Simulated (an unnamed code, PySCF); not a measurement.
# The cost of calculations on CBr3F

CBr3F (SMILES FC(Br)(Br)Br) has 5 atoms, and is taken here as neutral and with spin multiplicity 1. A run at the CCSD(T)/def2-TZVPP level (206 basis functions) finished in 3.2 min in the unnamed code, on 4 threads of an Arm Neoverse V2.

Neighbour distances: C–Br 1.93 Å, C–F 1.33 Å. Single points, computed with the unnamed code. Each one ran with 4 threads of an Arm Neoverse V2.

| Method | Basis | Energy (hartree) | Correlation energy (hartree) | HOMO–LUMO gap (eV) | Dipole (D) | Wall time | Notes |
| --- | --- | --- | --- | --- | --- | --- | --- |
| BLYP-D4 | def2-TZVPP (206 functions) | −7860.52633 | – | 3.81 | – | 1.6 s |  |
| revPBE-D4 | def2-TZVPP (206 functions) | −7859.76635 | – | 3.90 | – | 1.6 s |  |
| B97M-V | def2-TZVPP (206 functions) | −7859.02723 | – | 4.52 | – | 7.5 s |  |
| r²SCAN-D4 | def2-TZVPP (206 functions) | −7860.34901 | – | 4.26 | 0.31 | 4.9 s | also forces |
| HSE06-D4 | def2-TZVPP (206 functions) | −7859.43457 | – | 5.33 | – | 4.0 s |  |
| PBE0-D4 | def2-TZVPP (206 functions) | −7859.42688 | – | 6.11 | – | 3.7 s |  |
| r²SCAN0-D4 | def2-TZVPP (206 functions) | −7860.32177 | – | 6.34 | – | 6.5 s |  |
| B2PLYP | def2-TZVPP (206 functions) | −7859.21664 | – | – | – | 6.0 s | 29 frozen orbitals |
| MP2 | def2-QZVPP (381 functions) | −7856.95860 | −2.23473 | – | – | 20 s | 29 frozen orbitals |
| RPA@PBE | def2-TZVPP (206 functions) | −7856.32664 | −1.83234 | – | – | 4.4 s | 29 frozen orbitals |
| CCSD(T) | def2-TZVPP (206 functions) | −7855.86937 | −1.29955 | – | – | 3.2 min | 29 frozen orbitals |

With matching settings and hardware, B2PLYP/def2-TZVPP took about 3.6 times as long as BLYP-D4/def2-TZVPP, RPA@PBE/def2-TZVPP about 2.7 times and CCSD(T)/def2-TZVPP about 120 times. No ratio to BLYP-D4/def2-TZVPP is drawn for r²SCAN-D4/def2-TZVPP or MP2/def2-QZVPP, since the runs differ in settings.

Another geometry was used too. Neighbour distances: C–Br 1.95 Å, C–F 1.34 Å. Single points, computed with PySCF 2.14.0. Settings: density fitting. Each one ran with 2 threads of an Intel Xeon at 2.5 GHz (Skylake/Cascade Lake).

| Method | Basis | Energy (hartree) | Correlation energy (hartree) | HOMO–LUMO gap (eV) | Dipole (D) | Notes |
| --- | --- | --- | --- | --- | --- | --- |
| PBE-D4 | def2-TZVPP (206 functions) | −7859.16945 | – | 3.72 | 0.30 |  |
| r²SCAN-D4 | def2-TZVPP (206 functions) | −7860.34887 | – | 4.10 | 0.31 |  |
| ωB97M-V | def2-TZVPP (206 functions) | −7859.98929 | – | 10.28 | 0.44 |  |
| B2PLYP | def2-TZVPP (206 functions) | −7859.21667 | – | – | – | 29 frozen orbitals |
| MP2 | cc-pVTZ (189 functions) | −7855.79694 | −1.09568 | – | – | 29 frozen orbitals |
| CCSD(T) | cc-pVDZ (109 functions) | −7855.18197 | −0.76228 | – | – | 29 frozen orbitals |

The CCSD(T)/def2-TZVPP run was launched with `dft run in.yaml --threads 4 --pin off --events-out ev --progress --plain --max-ram 10444MiB`.

Times are wall-clock times, each measured once on a shared host, where other jobs can slow it. The unnamed code was a development build of December 2026, and later builds may differ in speed. Unless noted, its times include a search for a lower state from other starts. The results hold for the settings shown, and need not be converged.
